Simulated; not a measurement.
C6H9NO at 3 levels of theory: results, times and hardware

C6H9NO (SMILES C=CCC=CN=CO) has 17 atoms, and is taken here as neutral and with spin multiplicity 1. A run at the CCSD(T)/def2-SVP level (157 basis functions) needed 3.8 min, on 2 threads of an Intel Xeon at 2.5 GHz (Skylake/Cascade Lake). Every run below took under five minutes.

Neighbour distances include: C–O 1.34 Å, C–N 1.27 to 1.39 Å, C–C 1.34 to 1.51 Å, O–H 0.97 Å. Single points, run with an electronic-structure code. Hardware for each run: 2 threads of an Intel Xeon at 2.5 GHz (Skylake/Cascade Lake).

Method   Basis                       Energy (hartree)  Correlation energy (hartree)  Wall time  Notes
MP2      def2-TZVPP (374 functions)  −363.25608        −1.40601                      79 s       8 frozen orbitals
CCSD(T)  def2-SVP (157 functions)    −362.69399        −1.25638                      3.8 min    8 frozen orbitals

No ratio is drawn from the two times, since the runs differ in settings.

Another geometry was used too. Neighbour distances include: C–O 1.33 Å, C–N 1.26 to 1.38 Å, C–C 1.32 to 1.50 Å, O–H 0.97 Å. Single point, run with an electronic-structure code. Settings: def2-SVP (157 functions); no search from other starts. r²SCAN-D4 took 8.4 s on 2 threads of an Intel Xeon at 2.5 GHz (Skylake/Cascade Lake). Result: energy −363.49674 hartree, HOMO–LUMO gap 4.32 eV.

The CCSD(T)/def2-SVP run was launched with:
    dft run input.yaml --threads 2 --pin off --max-ram 5220MiB --events-out events.jsonl --progress --plain --runs-dir runs

Each time is the wall time of a single run on a shared host, where other jobs can slow it. The program was a development build of December 2026, and later builds may differ in speed. Unless noted, its times include a search for a lower state from other starts. Results belong to these settings; their convergence is not shown here.
